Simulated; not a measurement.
Timings for C10H16N2NiO2: PBE, B2PLYP and more

C10H16N2NiO2 has 31 atoms, and is taken here with a charge of −1 and with spin multiplicity 2. A run at the B2PLYP/def2-TZVP level (575 basis functions) finished in 25 s, on one NVIDIA H100 GPU and 2 threads of an AMD EPYC 7R13 (Zen 3), building on an earlier run. Every run below took under a minute.

Neighbour distances include: Ni–O 1.87 Å, Ni–N 1.84 Å, C–O 1.29 Å, C–N 1.33 Å. Single points, computed with an electronic-structure code. Settings: def2-TZVP (575 functions); unrestricted; no search from other starts; density fitting. Each run used one NVIDIA H100 GPU and 2 threads of an AMD EPYC 7R13 (Zen 3).

Method      Energy (hartree)  Wall time  Notes
PBE-D4      −2158.36318       24 s       started from an earlier run
r²SCAN-D4   −2158.99889       42 s       started from an earlier run
PBE0-D4     −2158.36506       20 s
r²SCANh-D4  −2158.93064       24 s       started from an earlier run
ωB97X-V     −2158.97445       31 s       started from an earlier run
B2PLYP      −2158.55288       25 s       19 frozen orbitals; started from an earlier run

No ratio to PBE-D4 is drawn for the higher levels, because of different settings or a start from an earlier run. The highest filled level lies above zero in at least one run, where the extra charge is then held only by the finite basis. ⟨S²⟩ of the unrestricted determinant reaches 1.43, against 0.75 for a pure spin state. A busy host probably lengthened several of these runs.

The B2PLYP run was launched with:
    dft run in.yaml --threads 2 --pin off --events-out ev --progress --plain --max-ram 32768MiB --backend cuda --devices 0, --max-vram 18GiB

Each time is the wall time of a single run on a shared host, where other jobs can slow it. Other jobs may have used the GPU too. The program was a development build of December 2026, and later builds may differ in speed. The results hold for the settings shown, and need not be converged.
